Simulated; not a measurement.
# C2H8ClGaSi: results and run times by method

C2H8ClGaSi (SMILES [CH3][GaH-]1[Cl+][CH]1[SiH3]) has 13 atoms, and is taken here as neutral and with spin multiplicity 1. A run at the r²SCAN-D4/def2-SVP level (136 basis functions) finished in 6.6 s, on 2 threads of an AMD EPYC (Zen 3). Every run below took under ten seconds.

Neighbour distances include: Ga–Cl 2.36 Å, Ga–C 2.02 Å, C–Cl 1.86 Å, Si–C 1.90 Å. Single points, run with an electronic-structure code. Each run used 2 threads of an AMD EPYC (Zen 3).
- r²SCAN-D4 (def2-SVP, 136 functions; no search from other starts): 6.6 s; energy −2754.89668 hartree, HOMO–LUMO gap 5.60 eV
- HF (STO-3G, 54 functions): 1.2 s; energy −2720.53845 hartree

No ratio is drawn from the two times, since the runs differ in settings.

The r²SCAN-D4/def2-SVP run was launched with `dft run input.yaml --threads 2 --pin off --max-ram 5220MiB --events-out events.jsonl --progress --plain --runs-dir runs`.

Each time is the wall time of a single run on a host shared with other jobs, which makes it rough. The times of the program are those of a development build of December 2026. Unless noted, its times include a search for a lower state from other starts. The results hold for the settings shown, and need not be converged.
